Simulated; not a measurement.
# What HF and r²SCAN cost for CH5AlFSi

CH5AlFSi has 9 atoms, and is taken here as neutral and with spin multiplicity 2. A run at the r²SCAN-D4/def2-SVP level (89 basis functions) took 3.9 s, on 2 threads of an Arm Neoverse V2. Every run below took under ten seconds.

Neighbour distances include: Al–Si 2.48 Å, Al–F 1.66 Å, Al–C 2.00 Å, Si–H 1.49 Å. Single points, run with an electronic-structure code. Settings: unrestricted. Hardware for each run: 2 threads of an Arm Neoverse V2.
- r²SCAN-D4 (def2-SVP, 89 functions; no search from other starts): 3.9 s; energy −672.45345 hartree
- HF (STO-3G, 33 functions): 0.32 s; energy −662.91489 hartree

No cost ratio is given, since the runs differ in settings.

The r²SCAN-D4/def2-SVP run was launched with `dft run input.yaml --threads 2 --pin off --max-ram 4350MiB --events-out events.jsonl --progress --plain --runs-dir runs`.

Each time is the wall time of a single run on a host shared with other jobs, which makes it rough. The program was a development build of December 2026, and later builds may differ in speed. Unless noted, its times include a search for a lower state from other starts. Results belong to these settings; their convergence is not shown here.
